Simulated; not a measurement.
# Timings for SnSiNH4: HF and r²SCAN

SnSiNH4 (SMILES N.[Si][SnH]) has 7 atoms, and is taken here as neutral and with spin multiplicity 2. A run at the r²SCAN-D4/def2-SVP level (78 basis functions) finished in 7.2 s, on 1 thread of an AMD EPYC 7R43 (Zen 3). Every run below took under ten seconds.

Neighbour distances: Sn–Si 2.54 Å, Sn–H 1.91 Å, N–H 1.01 Å. No bond of normal length joins NH3 and SnSiH, which come within 2.75 Å. Single points, computed with an electronic-structure code. Settings: unrestricted. Each run used 1 thread of an AMD EPYC 7R43 (Zen 3).
- r²SCAN-D4 (def2-SVP, 78 functions; no search from other starts; core potential): 7.2 s; energy −560.74828 hartree
- HF (STO-3G, 45 functions): 7.2 s; energy −6304.79532 hartree

No ratio is drawn from the two times, since the runs differ in settings. ⟨S²⟩ of the unrestricted determinant reaches 0.94, against 0.75 for a pure spin state.

The r²SCAN-D4/def2-SVP run was launched with `dft run input.yaml --threads 1 --pin off --max-ram 2610MiB --events-out events.jsonl --progress --plain --runs-dir runs`.

Each time is the wall time of a single run on a host shared with other jobs, which makes it rough. The program was a development build of December 2026, and later builds may differ in speed. Unless noted, its times include a search for a lower state from other starts. Results belong to these settings; their convergence is not shown here.
